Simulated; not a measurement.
# What PBE0 and CCSD(T) cost for CHAuBSe

CHAuBSe (SMILES [Se]B=[CH][Au]) has 5 atoms, and is taken here as neutral and with spin multiplicity 2. A run at the CCSD(T)/def2-SVP level (97 basis functions) finished in 57 s, on 2 threads of an Arm Neoverse V1. Every run below took under a minute.

Neighbour distances: Au–C 1.96 Å, B–Se 1.76 Å, B–C 1.46 Å, C–H 1.09 Å. Single points, run with an electronic-structure code. Settings: unrestricted; core potential. Each run used 2 threads of an Arm Neoverse V1.

| Method | Basis | Energy (hartree) | Correlation energy (hartree) | Dipole (D) | Wall time | Notes |
| --- | --- | --- | --- | --- | --- | --- |
| PBE0 | def2-TZVPD (183 functions) | −2600.46810 | – | 3.56 | 11 s | also forces |
| MP2 | def2-TZVPP (180 functions) | −2598.88198 | −1.11345 | – | 13 s | 11 frozen orbitals |
| CCSD(T) | def2-SVP (97 functions) | −2598.19465 | −0.79984 | – | 57 s | 11 frozen orbitals |

No ratio to PBE0/def2-TZVPD is drawn for MP2/def2-TZVPP or CCSD(T)/def2-SVP, since the runs differ in settings.

The CCSD(T)/def2-SVP run was launched with `dft run input.yaml --threads 2 --pin off --max-ram 4350MiB --events-out events.jsonl --progress --plain --runs-dir runs`.

Times are wall-clock times, each measured once on a shared host, where other jobs can slow it. The program was a development build of December 2026, and later builds may differ in speed. Unless noted, its times include a search for a lower state from other starts. The results hold for the settings shown, and need not be converged.
